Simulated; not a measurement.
Timings for C3H12GaNO: r²SCAN, CCSD(T) and more

C3H12GaNO (SMILES CC[O][GaH-]([CH3])[NH3+]) has 18 atoms, and is taken here as neutral and with spin multiplicity 1. A run at the CCSD(T)/def2-SVP level (162 basis functions) needed 74 s, on 4 threads of an Arm Neoverse V1.

Neighbour distances include: Ga–O 1.86 Å, Ga–N 2.15 Å, Ga–C 1.99 Å, C–O 1.40 Å. Single points, computed with an electronic-structure code. Hardware for each run: 4 threads of an Arm Neoverse V1.

Method   Basis                       Energy (hartree)  Correlation energy (hartree)  Wall time  Notes
MP2      def2-TZVPP (371 functions)  −2174.54207       −1.24593                      13 s       14 frozen orbitals
CCSD(T)  def2-SVP (162 functions)    −2173.88085       −1.12045                      74 s       14 frozen orbitals

No ratio is drawn from the two times, since the runs differ in settings.

Another geometry was used too. Neighbour distances include: Ga–O 1.75 Å, Ga–N 2.21 Å, Ga–C 2.02 Å, C–O 1.40 Å. Single point, run with an electronic-structure code. Settings: def2-SVP (162 functions); no search from other starts. r²SCAN-D4 took 2.6 s on 4 threads of an Arm Neoverse V1. Result: energy −2175.81906 hartree.

The CCSD(T)/def2-SVP run was launched with:
    dft run input.yaml --threads 4 --pin off --max-ram 7830MiB --events-out events.jsonl --progress --plain --runs-dir runs

Times are wall-clock times, each measured once on a shared host, where other jobs can slow it. The program was a development build of December 2026, and later builds may differ in speed. Unless noted, its times include a search for a lower state from other starts. Results belong to these settings; their convergence is not shown here.
